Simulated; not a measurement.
# How long does r²SCAN take for CH2AlCuN?

CH2AlCuN (SMILES C#[N+][Cu-][AlH+]) has 6 atoms, and is taken here with a charge of +1 and with spin multiplicity 1. A run at the r²SCAN-D4/def2-SVP level (87 basis functions) needed 0.90 s, on 2 threads of an Intel Xeon 6975P-C (Granite Rapids). Every run below took under ten seconds.

Neighbour distances include: Cu–Al 2.39 Å, Cu–N 1.92 Å, C–N 1.14 Å, Al–H 1.57 Å. Single points, computed with an electronic-structure code. Each one ran with 2 threads of an Intel Xeon 6975P-C (Granite Rapids).

| Method | Basis | Energy (hartree) | HOMO–LUMO gap (eV) | Wall time | Notes |
| --- | --- | --- | --- | --- | --- |
| r²SCAN-D4 | def2-SVP (87 functions) | −1976.27831 | 3.37 | 0.90 s | no search from other starts |
| HF | STO-3G (39 functions) | −1951.43043 | – | 2.4 s |  |

No ratio is drawn from the two times, since the runs differ in settings.

The r²SCAN-D4/def2-SVP run was launched with `dft run input.yaml --threads 2 --pin off --max-ram 4350MiB --events-out events.jsonl --progress --plain --runs-dir runs`.

Times are wall-clock times, each measured once on a shared host, where other jobs can slow it. The program was a development build of December 2026, and later builds may differ in speed. Unless noted, its times include a search for a lower state from other starts. The results hold for the settings shown, and need not be converged.
